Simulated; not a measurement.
What PBE and r²SCANh cost for AlNH3OCl

AlNH3OCl has 7 atoms, and is taken here as neutral and with spin multiplicity 1. A geometry optimisation at the r²SCANh-D4/STO-3G level (31 basis functions) finished in 31 s, on 1 thread of an Arm Neoverse V1. Every run below took under a minute.

Neighbour distances at the start include: Al–Cl 2.23 Å, Al–O 1.78 Å, Al–N 1.92 Å, O–H 1.01 Å. Geometry optimisations, run with an electronic-structure code.

Method      Basis                    Energy (hartree)  Dipole (D)  Wall time  Hardware
PBE-D4      STO-3G (31 functions)    −824.33998        4.38        22 s       1 thread, Arm Neoverse V1
HF          def2-SVP (79 functions)  −832.32918        3.63        16 s       1 thread, Arm Neoverse V2
r²SCANh-D4  STO-3G (31 functions)    −824.76297        4.40        31 s       1 thread, Arm Neoverse V1

No ratio to PBE-D4/STO-3G is drawn for r²SCANh-D4/STO-3G, because of possibly different numbers of steps.

The r²SCANh-D4/STO-3G run was launched with:
    dft run input.yaml --threads 1 --pin off --max-ram 2048MiB --backend cpu --events-out ev --progress --plain --runs-dir out

Times are wall-clock times, each measured once on a host shared with other jobs, which makes it rough. The program was a development build of December 2026, and later builds may differ in speed. Unless noted, its times include a search for a lower state from other starts. The results hold for the settings shown, and need not be converged.
